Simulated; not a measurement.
# C32H26 at 2 levels of theory: results, times and hardware

C32H26 has 58 atoms, and is taken here with a charge of −1 and with spin multiplicity 2. A run at the PBE0-D4/def2-TZVP level (1148 basis functions) took 25 s, on one NVIDIA H100 GPU and 2 threads of an AMD EPYC 7R13 (Zen 3). Every run below took under a minute.

Neighbour distances: C–C 1.34 to 1.46 Å, C–H 1.09 to 1.10 Å. Single points, run with an electronic-structure code. Settings: def2-TZVP (1148 functions); unrestricted; no search from other starts; density fitting. Each run used one NVIDIA H100 GPU and 2 threads of an AMD EPYC 7R13 (Zen 3).
- PBE-D4 (started from an earlier run): 21 s; energy −1233.98862 hartree
- PBE0-D4: 25 s; energy −1234.08220 hartree

No ratio is drawn from the two times, since the runs differ in settings.

The PBE0-D4 run was launched with `dft run in.yaml --threads 2 --pin off --events-out ev --progress --plain --max-ram 32768MiB --backend cuda --devices 0, --max-vram 18GiB`.

Each time is the wall time of a single run on a host shared with other jobs, which makes it rough. Other jobs may have used the GPU too. The times of the program are those of a development build of December 2026. The results hold for the settings shown, and need not be converged.
